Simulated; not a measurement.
# NaSi47C48 at 3 levels of theory: results, times and hardware

The system is a supercell of composition NaSi47C48 with a charge of −1 per cell. A run at the HSE06 level (96 atoms, 1×1×1 shifted k mesh) finished in 3.1 min, on 8 threads of an Intel Xeon 6975P-C (Granite Rapids), building on an earlier run.

Cell: 96 atoms, edges of 10.718, 10.718 and 10.129 Å, angles of 90°, 90° and 120°, 10.50 Å³ per atom. Single points with forces, run with an electronic-structure code. Settings: no spin polarisation. Each run used 8 threads of an Intel Xeon 6975P-C (Granite Rapids).
- PBE (plane waves to 420 eV with PAW (an earlier set); 2×2×2 shifted mesh; started from an earlier run; also populations and analysis of states): 30 s; gap 0.02 eV, largest force 0.197 eV/Å
- r²SCAN (plane waves to 500 eV with PAW (an earlier set); 1×1×1 shifted mesh): 15 s; gap 0.03 eV, largest force 0.120 eV/Å
- HSE06 (plane waves to 420 eV with PAW (an earlier set); 1×1×1 shifted mesh; started from an earlier run; also populations and analysis of states): 3.1 min; largest force 0.082 eV/Å

No ratio to PBE is drawn for r²SCAN or HSE06, since the runs differ in settings. At one k point in this cell, the results of HSE06 may be off.

The HSE06 run was launched with `dft run input.yaml --threads 8 --pin off --max-ram 19783MiB --backend cpu --events-out ev --progress --plain --runs-dir out`.

Each time is the wall time of a single run on a host shared with other jobs, which makes it rough. The times of the program are those of a development build of December 2026. Gaps lie between the cell's highest filled and lowest empty level on the k mesh. The results hold for the settings shown, and need not be converged.
